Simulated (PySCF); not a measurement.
# Timings for C9H11B: ωB97X-D and PBE0

C9H11B (SMILES C=C(C)C1=CBC=CC=C1) has 21 atoms, and is taken here as neutral and with spin multiplicity 1. An NMR calculation at the PBE0/pcSseg-1 level (225 basis functions) finished in 41 s in PySCF, on 1 thread of an Arm Neoverse V2. Every run below took under a minute.

Neighbour distances: C–C 1.34 to 1.50 Å, B–C 1.52 to 1.53 Å, C–H 1.09 to 1.10 Å, B–H 1.21 Å. NMR calculations, computed with PySCF 2.14.0 (with in-house routines). Settings: pcSseg-1 (225 functions); density fitting. Each run used 1 thread of an Arm Neoverse V2.
- PBE0 (continuum solvent, dichloromethane): 41 s; mean C shielding 46.3 ppm, mean H shielding 25.21 ppm, HOMO–LUMO gap 5.03 eV
- ωB97X-D: 50 s; mean C shielding 46.8 ppm, mean H shielding 25.52 ppm, HOMO–LUMO gap 8.40 eV

No ratio is drawn from the two times, since the runs differ in settings.

Times are wall-clock times, each measured once on a host shared with other jobs, which makes it rough. Results belong to these settings; their convergence is not shown here.
